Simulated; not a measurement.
# What PBEsol and HSE06 cost for HfAl95N96

The system is a supercell of composition HfAl95N96 with a charge of −1 per cell. A run at the HSE06 level (192 atoms, 1×1×1 shifted k mesh) needed 82 s, on one NVIDIA GB200 GPU and 8 threads of an Arm Neoverse V2.

Cell: 192 atoms, edges of 12.455, 16.180 and 9.967 Å, angles of 90°, 10.46 Å³ per atom. Single point with forces, populations and analysis of states, run with an electronic-structure code. Settings: plane waves to 420 eV with PAW; a 1×1×1 shifted k mesh; no spin polarisation; symmetry off. HSE06 took 82 s on one NVIDIA GB200 GPU and 8 threads of an Arm Neoverse V2. Result: gap 1.40 eV, largest force 0.513 eV/Å.

The forces show that the atoms are well away from equilibrium.

Starting cell: 192 atoms, edges of 12.455, 16.180 and 9.967 Å, angles of 90°, 10.46 Å³ per atom. Its atoms' positions may differ from those above. Relaxation of the atoms, run with an electronic-structure code. Further output: populations. Settings: plane waves to 420 eV with PAW; a 1×1×1 shifted k mesh; no spin polarisation; symmetry off. PBEsol took 19 s on one NVIDIA GB200 GPU and 8 threads of an Arm Neoverse V2. Result: gap 0.62 eV.

The HSE06 run was launched with `dft run in.yaml --threads 8 --pin off --max-ram 118750MiB --runs-dir r --events-out ev --progress --plain --backend cuda --devices 0, --max-vram 170GiB`.

Each time is the wall time of a single run on a host shared with other jobs, which makes it rough. Other jobs may have used the GPU too. The times of the program are those of a development build of December 2026. Gaps lie between the cell's highest filled and lowest empty level on the k mesh. The results hold for the settings shown, and need not be converged.
